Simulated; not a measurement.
# How long does PBE0 take for TaO4?

TaO4 has 5 atoms, and is taken here with a charge of −3 and with spin multiplicity 3, which need not be its ground state. A run at the PBE0-D4/def2-TZVPD level (203 basis functions) needed 39 s, on 4 threads of an Arm Neoverse V2. Every run below took under five minutes.

Neighbour distances: Ta–O 1.89 Å. Single points, computed with an electronic-structure code. Settings: def2-TZVPD (203 functions); unrestricted; no search from other starts; core potential. Hardware for each run: 4 threads of an Arm Neoverse V2.

| Method | Energy (hartree) | Wall time | Notes |
| --- | --- | --- | --- |
| PBE-D4 | −357.66219 | 29 s | started from an earlier run |
| r²SCAN-D4 | −357.79450 | 75 s | started from an earlier run |
| PBE0-D4 | −357.55320 | 39 s |  |

No ratio to PBE-D4 is drawn for r²SCAN-D4 or PBE0-D4, because of different settings or a start from an earlier run. The highest filled level lies above zero in at least one run, where the extra charge is then held only by the finite basis.

The PBE0-D4 run was launched with `dft run in.yaml --threads 4 --pin off --events-out ev --progress --plain --max-ram 3916MiB`.

Each time is the wall time of a single run on a host shared with other jobs, which makes it rough. The times of the program are those of a development build of December 2026. Results belong to these settings; their convergence is not shown here.
